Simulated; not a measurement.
# C10H22N2Sn at 6 levels of theory: results, times and hardware

C10H22N2Sn has 35 atoms, and is taken here as neutral and with spin multiplicity 1. A run at the RPA@PBE/def2-SVP level (304 basis functions) needed 25 s, on 4 threads of an Arm Neoverse V2, building on an earlier run. Every run below took under a minute.

Neighbour distances include: Sn–N 2.06 Å, Sn–C 2.14 to 2.16 Å, C–N 1.46 Å, C–C 1.34 to 1.53 Å. Single points, run with an electronic-structure code. Settings: no search from other starts. Hardware for each run: 4 threads of an Arm Neoverse V2.
- PBE-D4 (def2-SVP, 304 functions; core potential; started from an earlier run): 6.5 s; energy −717.02000 hartree, HOMO–LUMO gap 3.36 eV
- r²SCAN-D4 (def2-TZVP, 554 functions; core potential; started from an earlier run): 23 s; energy −718.02813 hartree, HOMO–LUMO gap 3.82 eV
- HF (STO-3G, 109 functions): 1.7 s; energy −6457.63640 hartree, HOMO–LUMO gap 14.89 eV
- PBE0-D4 (def2-SVP, 304 functions; core potential; started from an earlier run): 13 s; energy −717.10735 hartree, HOMO–LUMO gap 5.68 eV
- MP2 (def2-SVP, 304 functions; 16 frozen orbitals; core potential; started from an earlier run): 16 s; energy −715.16283 hartree, correlation energy −1.86665 hartree
- RPA@PBE (def2-SVP, 304 functions; 16 frozen orbitals; core potential; started from an earlier run): 25 s; energy −716.25352 hartree, correlation energy −3.06931 hartree

No ratio to PBE-D4/def2-SVP is drawn for the higher levels, because of different settings or a start from an earlier run.

The RPA@PBE/def2-SVP run was launched with `dft run in.yaml --threads 4 --pin off --events-out ev --progress --plain --max-ram 6963MiB`.

Times are wall-clock times, each measured once on a shared host, where other jobs can slow it. The program was a development build of December 2026, and later builds may differ in speed. The results hold for the settings shown, and need not be converged.
